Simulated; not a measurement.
How long does CCSD(T) take for CFS2?

CFS2 (SMILES FSC#[S+]) has 4 atoms, and is taken here with a charge of +1 and with spin multiplicity 1. A run at the CCSD(T)/def2-TZVPP level (146 basis functions) took 13 s, on 1 thread of an Intel Xeon 6975P-C (Granite Rapids). Every run below took under a minute.

Neighbour distances: S–F 1.59 Å, C–S 1.51 to 1.64 Å. Single points, computed with an electronic-structure code. Each one ran with 1 thread of an Intel Xeon 6975P-C (Granite Rapids).

Method   Basis                       Energy (hartree)  Correlation energy (hartree)  HOMO–LUMO gap (eV)  Wall time  Notes
PBE0     def2-TZVPD (169 functions)  −933.61971        –                             3.85                2.9 s      also forces
CCSD(T)  def2-TZVPP (146 functions)  −932.86230        −0.78597                      –                   13 s       12 frozen orbitals

No cost ratio is given, since the runs differ in settings.

Another geometry was used too. Neighbour distances: S–F 1.61 Å, C–S 1.53 to 1.64 Å. Single point, computed with an electronic-structure code. Settings: def2-SVP (64 functions); no search from other starts. r²SCAN-D4 took 0.66 s on 1 thread of an Intel Xeon 6975P-C (Granite Rapids). Result: energy −933.46454 hartree.

The CCSD(T)/def2-TZVPP run was launched with:
    dft run input.yaml --threads 1 --pin off --max-ram 2610MiB --events-out events.jsonl --progress --plain --runs-dir runs

Each time is the wall time of a single run on a shared host, where other jobs can slow it. The program was a development build of December 2026, and later builds may differ in speed. Unless noted, its times include a search for a lower state from other starts. The results hold for the settings shown, and need not be converged.
